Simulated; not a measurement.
# Zr2N3H9O4: results and run times by method

Zr2N3H9O4 has 18 atoms, and is taken here as neutral and with spin multiplicity 1. A run at the CCSD(T)/def2-TZVPP level took 73 s, on one NVIDIA H100 GPU and 4 threads of an AMD EPYC 7R13 (Zen 3).

Neighbour distances include: Zr–Zr 3.24 Å, Zr–O 1.90 to 2.03 Å, Zr–N 2.04 to 2.46 Å, O–H 0.95 to 0.96 Å. Single points, computed with an electronic-structure code. Settings: def2-TZVPP; core potential. Each run used one NVIDIA H100 GPU and 4 threads of an AMD EPYC 7R13 (Zen 3).

| Method | Energy (hartree) | Dipole (D) | Wall time | Notes |
| --- | --- | --- | --- | --- |
| PBE-D4 | −564.90668 | 1.28 | 3.8 s | also forces |
| r²SCAN-D4 | −565.19957 | 1.37 | 4.4 s | also forces |
| B3LYP-D4 | −565.44428 | 1.42 | 4.6 s | also forces |
| PBE0-D4 | −564.84569 | 1.48 | 4.4 s | also forces |
| ωB97M-V | −565.05700 | 1.50 | 7.8 s | also forces |
| PBE-QIDH | −564.66167 | – | 4.7 s |  |
| MP2 | −564.12887 | – | 3.3 s |  |
| CCSD(T) | −564.23257 | – | 73 s |  |

No ratio to PBE-D4 is drawn for the higher levels, because of different settings or a GPU on a shared host.

Each time is the wall time of a single run on a shared host, where other jobs can slow it. Other jobs may have used the GPU too. The program was a development build of December 2026, and later builds may differ in speed. Unless noted, its times include a search for a lower state from other starts. Results belong to these settings; their convergence is not shown here.
